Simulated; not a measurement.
CH5F2N2O at 2 levels of theory: results, times and hardware

CH5F2N2O (SMILES NC(F)(F)[NH2+]O) has 11 atoms, and is taken here with a charge of +1 and with spin multiplicity 1. A run at the r²SCAN-D4/def2-SVP level (109 basis functions) took 2.4 s, on 2 threads of an Arm Neoverse V1. Every run below took under ten seconds.

Neighbour distances include: C–F 1.32 to 1.33 Å, N–O 1.38 Å, C–N 1.33 to 1.73 Å, O–H 0.98 Å. Single points, computed with an electronic-structure code. Each one ran with 2 threads of an Arm Neoverse V1.

Method     Basis                     Energy (hartree)  Wall time  Notes
r²SCAN-D4  def2-SVP (109 functions)  −424.68366        2.4 s      no search from other starts
HF         STO-3G (35 functions)     −417.47164        0.22 s

No ratio is drawn from the two times, since the runs differ in settings.

The r²SCAN-D4/def2-SVP run was launched with:
    dft run input.yaml --threads 2 --pin off --max-ram 4350MiB --events-out events.jsonl --progress --plain --runs-dir runs

Each time is the wall time of a single run on a shared host, where other jobs can slow it. The times of the program are those of a development build of December 2026. Unless noted, its times include a search for a lower state from other starts. Results belong to these settings; their convergence is not shown here.
